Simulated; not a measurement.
What r²SCAN and CCSD(T) cost for CH3ClFSi

CH3ClFSi (SMILES F[SiH]1C[Cl+]1) has 7 atoms, and is taken here with a charge of +1 and with spin multiplicity 1. A run at the CCSD(T)/def2-TZVP level (154 basis functions) needed 44 s, on 1 thread of an Arm Neoverse V1.

Neighbour distances include: Si–Cl 2.23 Å, C–Cl 1.93 Å, Si–F 1.58 Å, Si–C 1.83 Å. Single points, computed with an electronic-structure code. Hardware for each run: 1 thread of an Arm Neoverse V1.

Method   Basis                       Energy (hartree)  Correlation energy (hartree)  HOMO–LUMO gap (eV)  Wall time  Notes
PBE0     def2-TZVPD (193 functions)  −888.86172        –                             8.31                9.9 s      also forces
CCSD(T)  def2-TZVP (154 functions)   −888.09734        −0.75940                      –                   44 s       12 frozen orbitals

No ratio is drawn from the two times, since the runs differ in settings.

Another geometry was used too. Neighbour distances include: Si–Cl 2.39 Å, C–Cl 1.84 Å, Si–F 1.58 Å, Si–C 1.87 Å. Single point, computed with an electronic-structure code. Settings: def2-SVP (79 functions); no search from other starts. r²SCAN-D4 took 2.2 s on 1 thread of an Arm Neoverse V1. Result: energy −888.71001 hartree.

The CCSD(T)/def2-TZVP run was launched with:
    dft run input.yaml --threads 1 --pin off --max-ram 2610MiB --events-out events.jsonl --progress --plain --runs-dir runs

Times are wall-clock times, each measured once on a host shared with other jobs, which makes it rough. The times of the program are those of a development build of December 2026. Unless noted, its times include a search for a lower state from other starts. The results hold for the settings shown, and need not be converged.
